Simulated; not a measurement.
The cost of calculations on C6V

C6V has 7 atoms, and is taken here with a charge of +1 and with spin multiplicity 1. A run at the CCSD(T)/def2-TZVP level (231 basis functions) finished in 7.0 min, on 4 threads of an Arm Neoverse V2, building on an earlier run. Every run below took under ten minutes.

Neighbour distances: V–C 1.79 Å, C–C 1.29 to 1.33 Å. Single points, run with an electronic-structure code. Settings: def2-TZVP (231 functions); no search from other starts; started from an earlier run. Each one ran with 4 threads of an Arm Neoverse V2.

Method      Energy (hartree)  Correlation energy (hartree)  HOMO–LUMO gap (eV)  Wall time  Notes
PBE-D4      −1171.63460       –                             0.56                2.7 s      also forces
r²SCAN-D4   −1171.94803       –                             1.00                4.3 s
HSE06-D4    −1171.57062       –                             2.35                3.4 s
PBE0-D4     −1171.58918       –                             3.12                3.4 s
r²SCANh-D4  −1171.89956       –                             1.95                5.5 s
RPA@PBE     −1171.35668       −2.07751                      –                   13 s       11 frozen orbitals
CCSD(T)     −1170.88112       −1.45540                      –                   7.0 min    11 frozen orbitals

No ratio to PBE-D4 is drawn for the higher levels, since the runs differ in settings. The T1 diagnostic reaches 0.066, so coupled cluster is less dependable here than usual.

The CCSD(T) run was launched with:
    dft run in.yaml --threads 4 --pin off --events-out ev --progress --plain --max-ram 4787MiB

Each time is the wall time of a single run on a shared host, where other jobs can slow it. The times of the program are those of a development build of December 2026. The results hold for the settings shown, and need not be converged.
